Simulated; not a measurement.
# YH3O3: results and run times by method

YH3O3 has 7 atoms, and is taken here as neutral and with spin multiplicity 1. A run at the r²SCAN-D4/def2-SVP level (88 basis functions) needed 1.5 s, on 2 threads of an Arm Neoverse V2.

Neighbour distances: Y–O 1.92 to 2.34 Å, O–O 1.45 Å, Y–H 1.69 to 2.58 Å, O–H 0.97 Å. Single points, computed with an electronic-structure code. Hardware for each run: 2 threads of an Arm Neoverse V2.

| Method | Basis | Energy (hartree) | HOMO–LUMO gap (eV) | Wall time | Notes |
| --- | --- | --- | --- | --- | --- |
| r²SCAN-D4 | def2-SVP (88 functions) | −265.47427 | 3.41 | 1.5 s | no search from other starts; core potential |
| HF | STO-3G (45 functions) | −3520.73044 | – | 0.26 s |  |

No ratio is drawn from the two times, since the runs differ in settings.

The r²SCAN-D4/def2-SVP run was launched with `dft run input.yaml --threads 2 --pin off --max-ram 5220MiB --events-out events.jsonl --progress --plain --runs-dir runs`.

Times are wall-clock times, each measured once on a host shared with other jobs, which makes it rough. The times of the program are those of a development build of December 2026. Unless noted, its times include a search for a lower state from other starts. The results hold for the settings shown, and need not be converged.
